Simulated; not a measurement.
# How long does r²SCAN take for C2H9GaN2?

C2H9GaN2 (SMILES [CH3][GaH][CH](N)N) has 14 atoms, and is taken here as neutral and with spin multiplicity 1. A run at the r²SCAN-D4/def2-SVP level (133 basis functions) finished in 5.4 s, on 2 threads of an AMD EPYC (Zen 3).

Neighbour distances include: Ga–C 2.04 to 2.05 Å, C–N 1.44 to 1.49 Å, Ga–H 1.60 Å, N–H 1.02 Å. Single points, computed with an electronic-structure code. Each run used 2 threads of an AMD EPYC (Zen 3).

| Method | Basis | Energy (hartree) | HOMO–LUMO gap (eV) | Wall time | Notes |
| --- | --- | --- | --- | --- | --- |
| r²SCAN-D4 | def2-SVP (133 functions) | −2115.44070 | 3.83 | 5.4 s | no search from other starts |
| HF | STO-3G (47 functions) | −2088.34649 | – | 1.2 s |  |

No cost ratio is given, since the runs differ in settings.

The r²SCAN-D4/def2-SVP run was launched with `dft run input.yaml --threads 2 --pin off --max-ram 5220MiB --events-out events.jsonl --progress --plain --runs-dir runs`.

Each time is the wall time of a single run on a host shared with other jobs, which makes it rough. The program was a development build of December 2026, and later builds may differ in speed. Unless noted, its times include a search for a lower state from other starts. Results belong to these settings; their convergence is not shown here.
